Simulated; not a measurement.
# The cost of calculations on C4H3F7

C4H3F7 (SMILES FCC(F)(F)C(F)(F)C(F)F) has 14 atoms, and is taken here as neutral and with spin multiplicity 1. A run at the CCSD(T)/def2-TZVPP level (383 basis functions) took 68 s, on one NVIDIA H100 GPU and 4 threads of an AMD EPYC 7R13 (Zen 3). Every run below took under five minutes.

Neighbour distances: C–F 1.34 to 1.37 Å, C–C 1.52 to 1.55 Å, C–H 1.09 Å. Single points, computed with an electronic-structure code.

| Method | Basis | Energy (hartree) | Correlation energy (hartree) | HOMO–LUMO gap (eV) | Dipole (D) | Wall time | Hardware | Notes |
| --- | --- | --- | --- | --- | --- | --- | --- | --- |
| LDA | def2-TZVPP (383 functions) | −847.68902 | – | 7.50 | – | 3.8 s | 1 × NVIDIA H100 + 4 threads, AMD EPYC 7R13 (Zen 3) |  |
| revPBE-D4 | def2-TZVPP (383 functions) | −853.23696 | – | 7.71 | – | 3.4 s | 1 × NVIDIA H100 + 4 threads, AMD EPYC 7R13 (Zen 3) |  |
| B97M-V | def2-TZVPP (383 functions) | −853.24500 | – | 8.60 | – | 3.1 s | 1 × NVIDIA H100 + 4 threads, AMD EPYC 7R13 (Zen 3) |  |
| r²SCAN-D4 | def2-TZVPP (383 functions) | −853.12878 | – | 8.40 | 1.43 | 3.6 s | 1 × NVIDIA H100 + 4 threads, AMD EPYC 7R13 (Zen 3) | also forces |
| HSE06-D4 | def2-TZVPP (383 functions) | −852.62481 | – | 9.81 | – | 3.0 s | 1 × NVIDIA H100 + 4 threads, AMD EPYC 7R13 (Zen 3) |  |
| PBE0-D4 | def2-TZVPP (383 functions) | −852.66115 | – | 10.60 | – | 2.3 s | 1 × NVIDIA H100 + 4 threads, AMD EPYC 7R13 (Zen 3) |  |
| r²SCAN0-D4 | def2-TZVPP (383 functions) | −853.01624 | – | 11.08 | – | 6.0 s | 1 × NVIDIA H100 + 4 threads, AMD EPYC 7R13 (Zen 3) |  |
| PBE-QIDH | def2-TZVPP (383 functions) | −852.54476 | – | – | – | 7.5 s | 1 × NVIDIA H100 + 4 threads, AMD EPYC 7R13 (Zen 3) | 11 frozen orbitals |
| MP2 | def2-QZVPP (717 functions) | −852.26681 | −2.58478 | – | – | 12 s | 1 × NVIDIA H100 + 4 threads, AMD EPYC 7R13 (Zen 3) | 11 frozen orbitals |
| RPA@PBE | def2-TZVPP (383 functions) | −853.09015 | −3.58440 | – | – | 8.5 s | 1 × NVIDIA H100 + 4 threads, AMD EPYC 7R13 (Zen 3) | 11 frozen orbitals |
| CCSD(T) | def2-TZVPP (383 functions) | −852.12110 | −2.47516 | – | – | 68 s | 1 × NVIDIA H100 + 4 threads, AMD EPYC 7R13 (Zen 3) | 11 frozen orbitals |
| CCSDT | STO-3G (58 functions) | −838.00704 | −0.38923 | – | – | 41 s | 4 threads, AMD EPYC 7R13 (Zen 3) | 11 frozen orbitals; density fitting |

No ratio to LDA/def2-TZVPP is drawn for the higher levels, because of different hardware or settings or a GPU on a shared host.

The CCSD(T)/def2-TZVPP run was launched with `dft run in.yaml --threads 4 --pin off --events-out ev --progress --plain --max-ram 66560MiB --backend cuda --devices 0, --max-vram 37GiB`.

Each time is the wall time of a single run on a host shared with other jobs, which makes it rough. Other jobs may have used the GPU too. The program was a development build of December 2026, and later builds may differ in speed. Unless noted, its times include a search for a lower state from other starts. The results hold for the settings shown, and need not be converged.
